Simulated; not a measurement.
# Timings for Ge5S5: PBE and PBE0

Ge5S5 has 10 atoms, and is taken here as neutral and with spin multiplicity 1. A run at the PBE0-D4/def2-SVP level (250 basis functions) needed 19 s, on 4 threads of an Arm Neoverse V1. Every run below took under a minute.

Neighbour distances: Ge–Ge 2.58 to 2.69 Å, Ge–S 2.21 to 2.49 Å. Single points, computed with an electronic-structure code. Settings: def2-SVP (250 functions); no search from other starts. Each one ran with 4 threads of an Arm Neoverse V1.
- PBE-D4 (started from an earlier run): 7.5 s; energy −12372.00478 hartree, HOMO–LUMO gap 0.79 eV
- PBE0-D4: 19 s; energy −12372.39044 hartree, HOMO–LUMO gap 2.07 eV

No ratio is drawn from the two times, since the runs differ in settings.

The PBE0-D4 run was launched with `dft run in.yaml --threads 4 --pin off --events-out ev --progress --plain --max-ram 6963MiB`.

Each time is the wall time of a single run on a shared host, where other jobs can slow it. The program was a development build of December 2026, and later builds may differ in speed. Results belong to these settings; their convergence is not shown here.
